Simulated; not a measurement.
# How long does B3LYP take for CH6AlSi?

CH6AlSi (SMILES [CH3][AlH][SiH2]) has 9 atoms, and is taken here as neutral and with spin multiplicity 2. A geometry optimisation at the B3LYP/6-31G* level (65 basis functions) finished in 2.9 min, on 1 thread of an Intel Xeon at 2.7 GHz.

Neighbour distances at the start include: Al–Si 2.38 Å, Al–C 2.01 Å, Si–H 1.48 Å, Al–H 1.57 Å. Geometry optimisations, computed with an electronic-structure code. Settings: unrestricted.
- HF (6-31G, 47 functions): 68 s on 1 thread of an AMD EPYC (Zen 3); energy −572.07723 hartree, dipole 1.20 D
- B3LYP (6-31G*, 65 functions): 2.9 min on 1 thread of an Intel Xeon at 2.7 GHz; energy −573.59960 hartree, dipole 0.91 D

No cost ratio is given, since the runs differ in hardware and settings.

The B3LYP/6-31G* run was launched with `dft run input.yaml --threads 1 --pin off --max-ram 2048MiB --backend cpu --events-out ev --progress --plain --runs-dir out`.

Times are wall-clock times, each measured once on a shared host, where other jobs can slow it. The program was a development build of December 2026, and later builds may differ in speed. Unless noted, its times include a search for a lower state from other starts. The results hold for the settings shown, and need not be converged.
